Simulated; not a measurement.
# What HF and r²SCAN cost for Si2NH3IF

Si2NH3IF (SMILES F[Si](I)=N[SiH3]) has 8 atoms, and is taken here as neutral and with spin multiplicity 1. A run at the r²SCAN-D4/def2-SVP level (105 basis functions) finished in 2.2 s, on 2 threads of an Arm Neoverse V1. Every run below took under ten seconds.

Neighbour distances: Si–I 2.44 Å, Si–F 1.59 Å, Si–N 1.60 to 1.73 Å, Si–H 1.46 to 1.47 Å. Single points, computed with an electronic-structure code. Each one ran with 2 threads of an Arm Neoverse V1.

| Method | Basis | Energy (hartree) | Wall time | Notes |
| --- | --- | --- | --- | --- |
| r²SCAN-D4 | def2-SVP (105 functions) | −1032.85943 | 2.2 s | no search from other starts; core potential |
| HF | STO-3G (58 functions) | −7575.43283 | 0.54 s |  |

No cost ratio is given, since the runs differ in settings.

The r²SCAN-D4/def2-SVP run was launched with `dft run input.yaml --threads 2 --pin off --max-ram 4350MiB --events-out events.jsonl --progress --plain --runs-dir runs`.

Each time is the wall time of a single run on a shared host, where other jobs can slow it. The program was a development build of December 2026, and later builds may differ in speed. Unless noted, its times include a search for a lower state from other starts. Results belong to these settings; their convergence is not shown here.
